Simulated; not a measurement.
# The cost of calculations on SrAlF5

The system is a periodic cell of composition SrAlF5. A run at the r²SCAN level (56 atoms, 3×3×2 k mesh) took 85 s, on 4 threads of an Arm Neoverse V2. Every run below took under five minutes.

Starting cell: 56 atoms, space group P2_1/c, edges of 8.957, 7.461 and 13.463 Å, angles of 90°, 127.4° and 90°, 12.76 Å³ per atom. Relaxation of the atoms, computed with an electronic-structure code. Further output: populations and field gradients. Settings: plane waves to 420 eV with PAW; a 3×3×2 k mesh; no spin polarisation. PBE took 2.2 min on 4 threads of an Arm Neoverse V2. Result: gap 7.51 eV.

Cell: 56 atoms, space group P2_1/c, edges of 8.957, 7.461 and 13.463 Å, angles of 90°, 127.4° and 90°, 12.76 Å³ per atom. Single point with forces, stress, populations and field gradients, run with an electronic-structure code. Settings: plane waves to 500 eV with PAW; a 3×3×2 k mesh; no spin polarisation. r²SCAN took 85 s on 4 threads of an Arm Neoverse V2. Result: gap 8.37 eV, pressure −1.6 GPa, largest force 0.290 eV/Å.

The r²SCAN run was launched with `dft run input.yaml --threads 4 --pin off --max-ram 8192MiB --backend cpu --events-out ev --progress --plain --runs-dir out`.

Times are wall-clock times, each measured once on a host shared with other jobs, which makes it rough. The program was a development build of December 2026, and later builds may differ in speed. Gaps are read on the k mesh, which can miss the band edges. The results hold for the settings shown, and need not be converged.
